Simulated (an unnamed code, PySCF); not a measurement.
What PBE0 cost for CH2KO2

CH2KO2 has 6 atoms, and is taken here with a charge of +1 and with spin multiplicity 1. An NMR calculation at the PBE0/pcSseg-2 level (186 basis functions) finished in 13 s in PySCF, on 1 thread of an Intel Xeon 6975P-C (Granite Rapids).

Neighbour distances: K–O 2.54 Å, C–O 1.21 to 1.30 Å, O–H 0.97 Å, C–H 1.10 Å. NMR calculation with field gradients, run with PySCF 2.14.0 (with in-house routines). Settings: pcSseg-2 (186 functions); density fitting. PBE0 took 13 s on 1 thread of an Intel Xeon 6975P-C (Granite Rapids). Result: mean C shielding 8.0 ppm, mean H shielding 23.72 ppm, HOMO–LUMO gap 8.39 eV.

Another geometry was used too. Neighbour distances: K–O 3.23 Å, C–O 1.22 to 1.31 Å, O–H 0.97 Å, C–H 1.10 Å. Single point with forces, computed with the unnamed code. Settings: def2-SVPD (109 functions); B3LYP-D4. Result: energy −789.34960 hartree.

The B3LYP-D4/def2-SVPD run was launched with:
    dft run input.yaml --threads 1 --pin off --max-ram 2560MiB --backend cpu --events-out ev --progress --plain --runs-dir out

Each time is the wall time of a single run on a shared host, where other jobs can slow it. The results hold for the settings shown, and need not be converged.
